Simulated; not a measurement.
# What PBE and MP2 cost for C12H15OS

C12H15OS (SMILES O=C(C[S+]1CCCC1)c1ccccc1) has 29 atoms, and is taken here with a charge of +1 and with spin multiplicity 1. A run at the MP2/def2-SVP level (275 basis functions) needed 20 s, on 4 threads of an Arm Neoverse V1, building on an earlier run.

Neighbour distances: C–S 1.83 to 1.86 Å, C–O 1.23 Å, C–C 1.40 to 1.54 Å, C–H 1.10 to 1.11 Å. Single points, computed with an electronic-structure code. Hardware for each run: 4 threads of an Arm Neoverse V1.

| Method | Basis | Energy (hartree) | Correlation energy (hartree) | HOMO–LUMO gap (eV) | Wall time | Notes |
| --- | --- | --- | --- | --- | --- | --- |
| PBE-D4 | def2-TZVP (530 functions) | −938.86204 | – | 3.31 | 20 s | no search from other starts; started from an earlier run; also forces |
| r²SCAN+rVV10 | def2-SVPD (410 functions) | −938.49361 | – | – | 57 s | also forces |
| HF | 6-31G (160 functions) | −935.02954 | – | 10.75 | 3.6 s | no search from other starts |
| B3LYP-D4 | 6-31G (160 functions) | −939.35351 | – | 4.77 | 6.0 s | no search from other starts |
| PBE0-D4 | def2-TZVP (530 functions) | −938.93927 | – | 5.15 | 59 s | no search from other starts; started from an earlier run; also forces |
| ωB97M-V | 6-31G* (230 functions) | −940.39244 | – | – | 33 s | no search from other starts; scalar-relativistic |
| MP2 | def2-SVP (275 functions) | −936.70641 | −1.91716 | – | 20 s | 18 frozen orbitals; no search from other starts; started from an earlier run |

With matching settings and hardware, B3LYP-D4/6-31G took about 1.7 times as long as HF/6-31G. No ratio to HF/6-31G is drawn for PBE0-D4/def2-TZVP, ωB97M-V/6-31G* or MP2/def2-SVP, since the runs differ in settings.

The MP2/def2-SVP run was launched with `dft run in.yaml --threads 4 --pin off --events-out ev --progress --plain --max-ram 6963MiB`.

Each time is the wall time of a single run on a shared host, where other jobs can slow it. The times of the program are those of a development build of December 2026. Unless noted, its times include a search for a lower state from other starts. The results hold for the settings shown, and need not be converged.
